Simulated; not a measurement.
Timings for C5H4N2OS: r²SCAN, CCSD(T) and more

C5H4N2OS (SMILES C=Cc1nsnc1C=O) has 13 atoms, and is taken here as neutral and with spin multiplicity 1. A run at the CCSD(T)/def2-SVP level (150 basis functions) needed 43 s, on 4 threads of an Arm Neoverse V2. Every run below took under a minute.

Neighbour distances include: N–S 1.65 Å, C–O 1.21 Å, C–N 1.32 to 1.33 Å, C–C 1.34 to 1.48 Å. Single points, run with an electronic-structure code. Hardware for each run: 4 threads of an Arm Neoverse V2.

Method   Basis                       Energy (hartree)  Correlation energy (hartree)  Wall time  Notes
MP2      def2-TZVPP (346 functions)  −774.64041        −1.58198                      14 s       13 frozen orbitals
CCSD(T)  def2-SVP (150 functions)    −773.85475        −1.37810                      43 s       13 frozen orbitals

No cost ratio is given, since the runs differ in settings.

Another geometry was used too. Neighbour distances include: N–S 1.61 to 1.62 Å, C–O 1.21 Å, C–N 1.32 to 1.33 Å, C–C 1.33 to 1.46 Å. Single point, computed with an electronic-structure code. Settings: def2-SVP (150 functions); no search from other starts. r²SCAN-D4 took 2.1 s on 4 threads of an Arm Neoverse V2. Result: energy −775.17177 hartree.

The CCSD(T)/def2-SVP run was launched with:
    dft run input.yaml --threads 4 --pin off --max-ram 7830MiB --events-out events.jsonl --progress --plain --runs-dir runs

Each time is the wall time of a single run on a host shared with other jobs, which makes it rough. The program was a development build of December 2026, and later builds may differ in speed. Unless noted, its times include a search for a lower state from other starts. Results belong to these settings; their convergence is not shown here.
